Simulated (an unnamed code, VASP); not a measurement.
# How long does HSE06 take for Sr2CaTeO6?

The system is a crystal of composition Sr2CaTeO6. A run at the HSE06 level (20 atoms, 4×4×2 k mesh) finished in 2.6 min in the unnamed code, on one NVIDIA H100 GPU and 2 threads of an AMD EPYC 7R13 (Zen 3).

Cell: 20 atoms, space group P2_1/c, edges of 5.795, 5.857 and 10.037 Å, angles of 90°, 125° and 90°, 13.95 Å³ per atom. Single points with forces, stress and bands on a path, run with the unnamed code. Settings: no spin polarisation. Each run used one NVIDIA H100 GPU and 2 threads of an AMD EPYC 7R13 (Zen 3).
- PBE (plane waves to 420 eV with PAW; 6×4×4 mesh): 34 s; gap 3.67 eV, pressure 4.4 GPa, largest force 0.480 eV/Å
- r²SCAN (plane waves to 500 eV with PAW; 6×4×4 mesh; also fields on a grid): 16 s; gap 4.33 eV, pressure 0.0 GPa, largest force 0.001 eV/Å
- HSE06 (plane waves to 420 eV with PAW; 4×4×2 mesh): 2.6 min; gap 5.39 eV, pressure −0.8 GPa, largest force 0.267 eV/Å
- PBE0 (plane waves to 420 eV with PAW; 4×4×2 mesh; also fields on a grid): 2.9 min; gap 6.13 eV, pressure −0.9 GPa, largest force 0.263 eV/Å

No ratio to PBE is drawn for r²SCAN, HSE06 or PBE0, since the runs differ in settings.

Starting cell: 20 atoms, space group P2_1/c, edges of 5.799, 5.838 and 10.042 Å, angles of 90°, 125.1° and 90°, 13.91 Å³ per atom. Relaxation of cell and atoms, computed with VASP 6.6.1. Settings: plane waves to 660 eV with PAW (Ca_sv, O, Sr_sv, Te); a 2×2×2 k mesh; no spin polarisation. r²SCAN result: relaxed volume 13.98 Å³/atom, gap 4.32 eV.

Each step of the r²SCAN (VASP) run was launched with `mpirun -np 1 vasp_std > vasp.out`.

Times are wall-clock times, each measured once on a shared host, where other jobs can slow it. Other jobs may have used the GPU too. The times of the unnamed code are those of a development build of December 2026. Gaps are read on the k mesh, which can miss the band edges. The results hold for the settings shown, and need not be converged.
